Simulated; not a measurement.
C4H7GaS at 2 levels of theory: results, times and hardware

C4H7GaS (SMILES C#C[CH](S)[GaH][CH3]) has 13 atoms, and is taken here as neutral and with spin multiplicity 1. A run at the r²SCAN-D4/def2-SVP level (141 basis functions) took 6.9 s, on 2 threads of an AMD EPYC (Zen 3).

Neighbour distances include: Ga–C 2.04 to 2.09 Å, C–S 1.85 Å, C–C 1.20 to 1.43 Å, Ga–H 1.59 Å. Single points, computed with an electronic-structure code. Each one ran with 2 threads of an AMD EPYC (Zen 3).

Method     Basis                     Energy (hartree)  HOMO–LUMO gap (eV)  Wall time  Notes
r²SCAN-D4  def2-SVP (141 functions)  −2478.97212       3.37                6.9 s      no search from other starts
HF         STO-3G (54 functions)     −2447.62269       –                   3.3 s

No cost ratio is given, since the runs differ in settings.

The r²SCAN-D4/def2-SVP run was launched with:
    dft run input.yaml --threads 2 --pin off --max-ram 5220MiB --events-out events.jsonl --progress --plain --runs-dir runs

Times are wall-clock times, each measured once on a host shared with other jobs, which makes it rough. The times of the program are those of a development build of December 2026. Unless noted, its times include a search for a lower state from other starts. Results belong to these settings; their convergence is not shown here.
